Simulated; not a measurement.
# Ga2H6S2 at 2 levels of theory: results, times and hardware

Ga2H6S2 has 10 atoms, and is taken here with a charge of −1 and with spin multiplicity 2. A run at the PBE0/def2-TZVPD level (254 basis functions) finished in 31 s, on 2 threads of an Arm Neoverse V2.

Neighbour distances: Ga–S 2.40 Å, Ga–H 1.56 Å, S–H 1.34 Å. Single point with forces, computed with an electronic-structure code. Settings: ANO-RCC-VTZP (238 functions); unrestricted. HSE06-D3(BJ) took 71 s on 4 threads of an Arm Neoverse V2. Result: energy −4689.25174 hartree.

Another geometry was used too. Neighbour distances: Ga–S 2.42 Å, Ga–H 1.56 Å, S–H 1.35 Å. Single point, computed with an electronic-structure code. Settings: def2-TZVPD (254 functions); unrestricted; no search from other starts. PBE0 took 31 s on 2 threads of an Arm Neoverse V2. Result: energy −4649.00784 hartree.

The PBE0/def2-TZVPD run was launched with `dft run input.yaml --threads 2 --pin off --max-ram 6090MiB --events-out events.jsonl --progress --plain --runs-dir runs`.

Times are wall-clock times, each measured once on a host shared with other jobs, which makes it rough. The times of the program are those of a development build of December 2026. Unless noted, its times include a search for a lower state from other starts. Results belong to these settings; their convergence is not shown here.
